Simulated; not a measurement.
# The cost of calculations on CH2FGaSe

CH2FGaSe has 6 atoms, and is taken here as neutral and with spin multiplicity 1. A run at the r²SCAN-D4/def2-SVP level (102 basis functions) took 2.3 s, on 2 threads of an Arm Neoverse V1. Every run below took under ten seconds.

Neighbour distances include: C–Se 1.94 Å, Ga–F 2.19 Å, Ga–C 2.25 Å, C–F 1.55 Å. Single points, computed with an electronic-structure code. Each run used 2 threads of an Arm Neoverse V1.

| Method | Basis | Energy (hartree) | Wall time | Notes |
| --- | --- | --- | --- | --- |
| r²SCAN-D4 | def2-SVP (102 functions) | −4464.78632 | 2.3 s | no search from other starts |
| HF | STO-3G (48 functions) | −4410.92455 | 1.6 s |  |

No ratio is drawn from the two times, since the runs differ in settings.

The r²SCAN-D4/def2-SVP run was launched with `dft run input.yaml --threads 2 --pin off --max-ram 4350MiB --events-out events.jsonl --progress --plain --runs-dir runs`.

Times are wall-clock times, each measured once on a host shared with other jobs, which makes it rough. The program was a development build of December 2026, and later builds may differ in speed. Unless noted, its times include a search for a lower state from other starts. Results belong to these settings; their convergence is not shown here.
